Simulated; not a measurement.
# In4SbAs3 at 3 levels of theory: results, times and hardware

The system is a crystal of composition In4SbAs3. A run at the HSE06 level (8 atoms, 4×2×2 k mesh) finished in 3.2 min, on 4 threads of an Arm Neoverse V1. Every run below took under five minutes.

Cell: 8 atoms, space group Amm2, edges of 4.400, 7.626 and 7.626 Å, angles of 70.6°, 90° and 90°, 30.16 Å³ per atom. Single points with forces, stress and bands on a path, run with an electronic-structure code. Settings: no spin polarisation. Each run used 4 threads of an Arm Neoverse V1.

| Method | Basis | k mesh | Gap (eV) | Pressure (GPa) | Largest force (eV/Å) | Wall time | Notes |
| --- | --- | --- | --- | --- | --- | --- | --- |
| PBE | PAW, 420 eV | 6×4×4 | 0.11 | 1.8 | 0.027 | 38 s | also fields on a grid |
| r²SCAN | PAW, 500 eV | 6×4×4 | none | 0.0 | 0.000 | 35 s |  |
| HSE06 | PAW, 420 eV | 4×2×2 | none | 0.2 | 0.205 | 3.2 min |  |

No ratio to PBE is drawn for r²SCAN or HSE06, since the runs differ in settings.

Starting cell: 8 atoms, space group Amm2, edges of 4.456, 7.719 and 7.719 Å, angles of 70.6°, 90° and 90°, 31.30 Å³ per atom. Relaxation of cell and atoms, run with an electronic-structure code. Further output: fields on a grid. Settings: plane waves to 500 eV with PAW; a 6×4×4 k mesh; no spin polarisation. r²SCAN took 2.4 min on 4 threads of an Arm Neoverse V1. Result: relaxed volume 30.16 Å³/atom, gap 0.11 eV.

The HSE06 run was launched with `dft run input.yaml --threads 4 --pin off --max-ram 6451MiB --backend cpu --events-out ev --progress --plain --runs-dir out`.

Times are wall-clock times, each measured once on a shared host, where other jobs can slow it. The program was a development build of December 2026, and later builds may differ in speed. Gaps are read on the k mesh, which can miss the band edges. Results belong to these settings; their convergence is not shown here.
